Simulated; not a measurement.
# CHBBr: results and run times by method

CHBBr has 4 atoms, and is taken here as neutral and with spin multiplicity 2. A run at the CCSD(T)/def2-TZVPP level (124 basis functions) took 68 s, on 2 threads of an Arm Neoverse V2.

Neighbour distances: B–Br 1.89 Å, B–C 1.40 Å, Br–H 1.49 Å. Single points, run with an electronic-structure code. Settings: def2-TZVPP (124 functions); unrestricted. Hardware for each run: 2 threads of an Arm Neoverse V2.

| Method | Energy (hartree) | Correlation energy (hartree) | Wall time | Notes |
| --- | --- | --- | --- | --- |
| PBE-D4 | −2636.98677 | – | 3.1 s |  |
| r²SCAN-D4 | −2637.40183 | – | 9.5 s |  |
| B3LYP-D4 | −2637.49160 | – | 4.4 s |  |
| PBE0-D4 | −2637.07033 | – | 5.0 s |  |
| ωB97M-V | −2637.27480 | – | 25 s |  |
| CCSD(T) | −2635.84017 | −0.54534 | 68 s | 11 frozen orbitals |

No ratio to PBE-D4 is drawn for the higher levels, because of different settings or searches for a lower state. ⟨S²⟩ of the unrestricted determinant reaches 1.83, against 0.75 for a pure spin state. The T1 diagnostic reaches 0.092, so coupled cluster is less dependable here than usual.

The CCSD(T) run was launched with `dft run in.yaml --threads 2 --pin off --events-out ev --progress --plain --max-ram 4352MiB`.

Times are wall-clock times, each measured once on a shared host, where other jobs can slow it. The times of the program are those of a development build of December 2026. Unless noted, its times include a search for a lower state from other starts. Results belong to these settings; their convergence is not shown here.
